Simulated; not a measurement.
# What PBE and CCSD(T) cost for CH4NSi

CH4NSi has 7 atoms, and is taken here with a charge of −1 and with spin multiplicity 1. A run at the CCSD(T)/def2-TZVPPD level (190 basis functions) took 44 s, on 2 threads of an Arm Neoverse V1. Every run below took under a minute.

Neighbour distances: Si–C 2.17 Å, C–N 1.16 Å, Si–H 1.50 to 1.58 Å. Single points, run with an electronic-structure code. Settings: def2-TZVPPD (190 functions). Each one ran with 2 threads of an Arm Neoverse V1.

| Method | Energy (hartree) | Correlation energy (hartree) | HOMO–LUMO gap (eV) | Wall time | Notes |
| --- | --- | --- | --- | --- | --- |
| PBE-D4 | −384.52646 | – | – | 2.5 s |  |
| r²SCAN-D4 | −384.71054 | – | – | 4.8 s |  |
| B3LYP-D4 | −384.83433 | – | – | 4.3 s |  |
| PBE0-D4 | −384.55675 | – | 5.77 | 3.7 s |  |
| ωB97M-V | −384.73505 | – | – | 10 s |  |
| CCSD(T) | −384.16161 | −0.55508 | – | 44 s | 7 frozen orbitals |

With matching settings and hardware, r²SCAN-D4 took about 2.0 times as long as PBE-D4, ωB97M-V about 4.1 times and CCSD(T) about 18 times.

The CCSD(T) run was launched with `dft run in.yaml --threads 2 --pin off --events-out ev --progress --plain --max-ram 4352MiB`.

Each time is the wall time of a single run on a host shared with other jobs, which makes it rough. The times of the program are those of a development build of December 2026. Unless noted, its times include a search for a lower state from other starts. Results belong to these settings; their convergence is not shown here.
